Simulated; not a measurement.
# C11H14 at 2 levels of theory: results, times and hardware

C11H14 has 25 atoms, and is taken here with a charge of −1 and with spin multiplicity 2. A run at the CAM-B3LYP/cc-pVDZ level (224 basis functions) took 28 s, on 4 threads of an AMD EPYC 7R13 (Zen 3).

Neighbour distances: C–C 1.38 to 1.54 Å, C–H 1.08 to 1.10 Å. Single points, run with an electronic-structure code. Settings: restricted open-shell. Each one ran with 4 threads of an AMD EPYC 7R13 (Zen 3).
- LDA (def2-mTZVP, 251 functions): 33 s; energy −423.70561 hartree
- CAM-B3LYP (cc-pVDZ, 224 functions; also forces): 28 s; energy −427.30252 hartree

No cost ratio is given, since the runs differ in settings.

The CAM-B3LYP/cc-pVDZ run was launched with `dft run in.yaml --threads 4 --pin off --events-out ev --progress --plain --max-ram 66560MiB --backend cpu`.

Times are wall-clock times, each measured once on a host shared with other jobs, which makes it rough. The program was a development build of December 2026, and later builds may differ in speed. Unless noted, its times include a search for a lower state from other starts. The results hold for the settings shown, and need not be converged.
